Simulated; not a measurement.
How long does CCSD(T) take for CHBrFSn?

CHBrFSn (SMILES [F][Sn-]=[CH]Br) has 5 atoms, and is taken here with a charge of −1 and with spin multiplicity 1. A run at the CCSD(T)/def2-SVPD level (124 basis functions) took 35 s, on 2 threads of an Intel Xeon Platinum 8375C (Ice Lake). Every run below took under a minute.

Neighbour distances: Sn–F 2.06 Å, Sn–C 2.05 Å, C–Br 1.94 Å, C–H 1.10 Å. Single points, run with an electronic-structure code. Settings: core potential. Hardware for each run: 2 threads of an Intel Xeon Platinum 8375C (Ice Lake).

Method   Basis                        Energy (hartree)  Correlation energy (hartree)  HOMO–LUMO gap (eV)  Wall time  Notes
PBE0     def2-TZVPD (199 functions)   −2926.69467       –                             3.70                9.3 s      also forces
MP2      def2-TZVPPD (207 functions)  −2924.77694       −1.03694                      –                   13 s       15 frozen orbitals
CCSD(T)  def2-SVPD (124 functions)    −2924.00233       −0.74545                      –                   35 s       15 frozen orbitals

No ratio to PBE0/def2-TZVPD is drawn for MP2/def2-TZVPPD or CCSD(T)/def2-SVPD, since the runs differ in settings.

Another geometry was used too. Neighbour distances: Sn–F 2.16 Å, Sn–C 2.06 Å, C–Br 1.99 Å, C–H 1.09 Å. Single point, run with an electronic-structure code. Settings: def2-SVPD (124 functions); no search from other starts; core potential. r²SCAN-D4 took 2.0 s on 2 threads of an Intel Xeon Platinum 8375C (Ice Lake). Result: energy −2926.66195 hartree, HOMO–LUMO gap 2.58 eV.

The CCSD(T)/def2-SVPD run was launched with:
    dft run input.yaml --threads 2 --pin off --max-ram 4350MiB --events-out events.jsonl --progress --plain --runs-dir runs

Times are wall-clock times, each measured once on a host shared with other jobs, which makes it rough. The program was a development build of December 2026, and later builds may differ in speed. Unless noted, its times include a search for a lower state from other starts. Results belong to these settings; their convergence is not shown here.
